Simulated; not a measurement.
How long does r²SCAN take for GeSiNH5O?

GeSiNH5O (SMILES N=[SiH][O][GeH3]) has 9 atoms, and is taken here as neutral and with spin multiplicity 1. A run at the r²SCAN-D4/def2-SVP level (103 basis functions) needed 1.7 s, on 2 threads of an Arm Neoverse V2. Every run below took under ten seconds.

Neighbour distances include: Ge–O 1.74 Å, Si–O 1.62 Å, Si–N 1.61 Å, Ge–H 1.49 to 1.50 Å. Single points, computed with an electronic-structure code. Each run used 2 threads of an Arm Neoverse V2.

Method     Basis                     Energy (hartree)  Wall time  Notes
r²SCAN-D4  def2-SVP (103 functions)  −2498.93754       1.7 s      no search from other starts
HF         STO-3G (42 functions)     −2467.80284       0.16 s

No cost ratio is given, since the runs differ in settings.

The r²SCAN-D4/def2-SVP run was launched with:
    dft run input.yaml --threads 2 --pin off --max-ram 4350MiB --events-out events.jsonl --progress --plain --runs-dir runs

Times are wall-clock times, each measured once on a shared host, where other jobs can slow it. The times of the program are those of a development build of December 2026. Unless noted, its times include a search for a lower state from other starts. The results hold for the settings shown, and need not be converged.
